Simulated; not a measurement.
# Timings for BSiNH4: PBE, CCSD(T) and more

BSiNH4 has 7 atoms, and is taken here as neutral and with spin multiplicity 1. A run at the CCSD(T)/def2-TZVPP level (160 basis functions) took 20 s, on 2 threads of an Intel Xeon Platinum 8259CL (Cascade Lake). Every run below took under a minute.

Neighbour distances include: Si–N 1.71 Å, B–Si 1.84 Å, Si–H 1.48 Å, N–H 1.01 Å. Single points, run with an electronic-structure code. Settings: def2-TZVPP (160 functions). Each one ran with 2 threads of an Intel Xeon Platinum 8259CL (Cascade Lake).

| Method | Energy (hartree) | Correlation energy (hartree) | HOMO–LUMO gap (eV) | Wall time | Notes |
| --- | --- | --- | --- | --- | --- |
| PBE-D4 | −371.18496 | – | – | 2.4 s |  |
| r²SCAN-D4 | −371.36596 | – | – | 3.3 s |  |
| B3LYP-D4 | −371.48169 | – | – | 2.3 s |  |
| PBE0-D4 | −371.22036 | – | 2.73 | 2.6 s |  |
| ωB97M-V | −371.38135 | – | – | 7.0 s |  |
| CCSD(T) | −370.81886 | −0.47650 | – | 20 s | 7 frozen orbitals |

With matching settings and hardware, r²SCAN-D4 took about 1.4 times as long as PBE-D4, ωB97M-V about 2.9 times and CCSD(T) about 8.3 times.

Neighbour distances at the start include: Si–N 1.73 Å, B–Si 1.83 Å, Si–H 1.47 Å, N–H 1.01 Å. Geometry optimisations, computed with an electronic-structure code.

| Method | Basis | Energy (hartree) | Dipole (D) | Wall time | Hardware |
| --- | --- | --- | --- | --- | --- |
| r²SCAN | def2-SVP (66 functions) | −371.16380 | 1.71 | 23 s | 1 thread, Arm Neoverse V1 |
| PBE0-D4 | def2-TZVP (123 functions) | −371.21819 | 1.64 | 30 s | 2 threads, Intel Xeon Platinum 8259CL (Cascade Lake) |

No cost ratio is given, since the runs differ in hardware and settings.

The CCSD(T)/def2-TZVPP run was launched with `dft run in.yaml --threads 2 --pin off --events-out ev --progress --plain --max-ram 4352MiB`.

Times are wall-clock times, each measured once on a shared host, where other jobs can slow it. The times of the program are those of a development build of December 2026. Unless noted, its times include a search for a lower state from other starts. Results belong to these settings; their convergence is not shown here.
